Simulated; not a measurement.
# HfTiO4: results and run times by method

The system is a crystal of composition HfTiO4. A run at the HSE06 level (6 atoms, 4×4×6 k mesh) needed 64 s, on 4 threads of an Arm Neoverse V2. Every run below took under five minutes.

Cell: 6 atoms, space group Cmmm, edges of 4.711, 4.711 and 3.101 Å, angles of 90°, 90° and 90.5°, 11.47 Å³ per atom. Single points with forces, stress and bands on a path, computed with an electronic-structure code. Settings: no spin polarisation. Each run used 4 threads of an Arm Neoverse V2.
- PBE (plane waves to 420 eV with PAW; 6×6×8 mesh; also fields on a grid): 4.0 s; gap 2.18 eV, pressure 5.1 GPa, largest force 0.078 eV/Å
- r²SCAN (plane waves to 500 eV with PAW; 6×6×8 mesh; also fields on a grid): 7.2 s; gap 2.54 eV, pressure 0.0 GPa, largest force 0.001 eV/Å
- HSE06 (plane waves to 420 eV with PAW; 4×4×6 mesh): 64 s; gap 3.74 eV, pressure −1.1 GPa, largest force 0.249 eV/Å
- PBE0 (plane waves to 420 eV with PAW; 4×4×6 mesh): 62 s; gap 4.50 eV, pressure −1.1 GPa, largest force 0.257 eV/Å

No ratio to PBE is drawn for r²SCAN, HSE06 or PBE0, since the runs differ in settings.

Starting cell: 6 atoms, space group Cmmm, edges of 4.754, 4.754 and 3.117 Å, angles of 90°, 90° and 90.5°, 11.74 Å³ per atom. Relaxations of cell and atoms, computed with an electronic-structure code. Settings: a 6×6×8 k mesh; no spin polarisation. Each run used 4 threads of an Arm Neoverse V2.
- PBEsol (plane waves to 420 eV with PAW): 18 s; relaxed volume 11.39 Å³/atom, gap 2.16 eV
- r²SCAN (plane waves to 500 eV with PAW): 30 s; relaxed volume 11.47 Å³/atom, gap 2.54 eV

No ratio is drawn from the two times, since the runs differ in settings.

The HSE06 run was launched with `dft run input.yaml --threads 4 --pin off --max-ram 6451MiB --backend cpu --events-out ev --progress --plain --runs-dir out`.

Each time is the wall time of a single run on a shared host, where other jobs can slow it. The program was a development build of December 2026, and later builds may differ in speed. Gaps are read on the k mesh, which can miss the band edges. Results belong to these settings; their convergence is not shown here.
